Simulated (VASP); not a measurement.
How long does HSE06 take for PoTe?

The system is a crystal of composition PoTe. A run at the HSE06 level (2 atoms, 6×6×6 k mesh) finished in 84 min in VASP, with 1 MPI rank on an Intel Xeon Platinum 8488C (Sapphire Rapids).

Cell: 2 atoms, space group Fm-3m, edges of 4.634 Å, angles of 60°, 35.18 Å³ per atom. Single points, run with VASP 6.6.1. Settings: no spin polarisation.

Method  Basis                   k mesh    Gap (eV)  Pressure (GPa)  Wall time  Hardware
PBE     PAW (Po_d, Te), 530 eV  10×10×10  none      −0.1            30 s       1 MPI rank, Intel Xeon Platinum 8488C (Sapphire Rapids)
r²SCAN  PAW (Po_d, Te), 550 eV  10×10×10  none      −0.6            2.5 min    1 MPI rank, Intel Xeon Platinum 8375C (Ice Lake)
HSE06   PAW (Po_d, Te), 450 eV  6×6×6     none      −2.2            84 min     1 MPI rank, Intel Xeon Platinum 8488C (Sapphire Rapids)

No ratio to PBE is drawn for r²SCAN or HSE06, since the runs differ in hardware or settings. The times of r²SCAN and HSE06 include a first step with PBE, which took 34 s and 6.7 s.

Each step of the HSE06 run was launched with:
    mpirun -np 1 vasp_std > vasp.out

Each time is the wall time of a single run on a host shared with other jobs, which makes it rough. The results hold for the settings shown, and need not be converged.
